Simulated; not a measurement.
# Si127Sb: results and run times by method

The system is a supercell of composition Si127Sb with a charge of −1 per cell. A run at the HSE06 level (128 atoms, 1×1×1 shifted k mesh) took 60 s, on one NVIDIA GB200 GPU and 8 threads of an Arm Neoverse V2. Every run below took under five minutes.

Cell: 128 atoms, edges of 15.366 Å, angles of 60°, 20.04 Å³ per atom. Single points with forces, populations and analysis of states, computed with an electronic-structure code. Settings: a 1×1×1 shifted k mesh; no spin polarisation; symmetry off. Each one ran with one NVIDIA GB200 GPU and 8 threads of an Arm Neoverse V2.

| Method | Basis | Gap (eV) | Largest force (eV/Å) | Wall time |
| --- | --- | --- | --- | --- |
| r²SCAN | PAW, 500 eV | 0.09 | 0.060 | 9.0 s |
| HSE06 | PAW, 420 eV | – | 0.095 | 60 s |

No cost ratio is given, since the runs differ in settings. At one k point in this cell, the results of HSE06 may be off.

The HSE06 run was launched with `dft run in.yaml --threads 8 --pin off --max-ram 118750MiB --runs-dir r --events-out ev --progress --plain --backend cuda --devices 0, --max-vram 170GiB`.

Times are wall-clock times, each measured once on a shared host, where other jobs can slow it. Other jobs may have used the GPU too. The times of the program are those of a development build of December 2026. Gaps lie between the cell's highest filled and lowest empty level on the k mesh. The results hold for the settings shown, and need not be converged.
